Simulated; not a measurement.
# CH4O2Sn at 2 levels of theory: results, times and hardware

CH4O2Sn has 8 atoms, and is taken here with a charge of −1 and with spin multiplicity 2. A run at the CCSD/def2-mTZVP level (115 basis functions) took 31 s, on one NVIDIA H100 GPU and 2 threads of an AMD EPYC 7R13 (Zen 3). Every run below took under a minute.

Neighbour distances: Sn–O 1.70 to 2.07 Å, C–H 0.89 to 1.14 Å. No bond of normal length joins CH3, SnO2 and H, which come within 1.33 Å. The geometry need not be a minimum. Single point, computed with an electronic-structure code. Settings: def2-mTZVP (115 functions); unrestricted; density fitting; core potential. CCSD (7 frozen orbitals) took 31 s on one NVIDIA H100 GPU and 2 threads of an AMD EPYC 7R13 (Zen 3). Result: energy −403.84097 hartree, correlation energy −0.74116 hartree.

⟨S²⟩ of the unrestricted determinant reaches 0.90, against 0.75 for a pure spin state.

Another geometry was used too. Neighbour distances: Sn–O 1.98 Å, C–O 1.40 Å, O–H 0.96 Å, C–H 1.09 to 1.10 Å. Single point, run with an electronic-structure code. Settings: def2-SVPD (130 functions); unrestricted; core potential. wPBEh took 3.7 s on 2 threads of an AMD EPYC 7R13 (Zen 3). Result: energy −404.98267 hartree.

The CCSD/def2-mTZVP run was launched with `dft run in.yaml --threads 2 --pin off --events-out ev --progress --plain --max-ram 32768MiB --backend cuda --devices 0, --max-vram 18GiB`.

Times are wall-clock times, each measured once on a host shared with other jobs, which makes it rough. Other jobs may have used the GPU too. The times of the program are those of a development build of December 2026. Unless noted, its times include a search for a lower state from other starts. The results hold for the settings shown, and need not be converged.
